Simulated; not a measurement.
# What HF and r²SCAN cost for C3H11NSSi2

C3H11NSSi2 (SMILES CN1C[SiH2]S[SiH2]C1) has 18 atoms, and is taken here as neutral and with spin multiplicity 1. A run at the r²SCAN-D4/def2-SVP level (165 basis functions) needed 3.3 s, on 4 threads of an Arm Neoverse V1. Every run below took under ten seconds.

Neighbour distances include: Si–S 2.15 Å, Si–C 1.92 Å, C–N 1.44 to 1.45 Å, Si–H 1.45 to 1.46 Å. Single points, computed with an electronic-structure code. Hardware for each run: 4 threads of an Arm Neoverse V1.
- r²SCAN-D4 (def2-SVP, 165 functions; no search from other starts): 3.3 s; energy −1152.28779 hartree
- HF (STO-3G, 58 functions): 0.30 s; energy −1136.82548 hartree

No cost ratio is given, since the runs differ in settings.

The r²SCAN-D4/def2-SVP run was launched with `dft run input.yaml --threads 4 --pin off --max-ram 7830MiB --events-out events.jsonl --progress --plain --runs-dir runs`.

Times are wall-clock times, each measured once on a shared host, where other jobs can slow it. The program was a development build of December 2026, and later builds may differ in speed. Unless noted, its times include a search for a lower state from other starts. The results hold for the settings shown, and need not be converged.
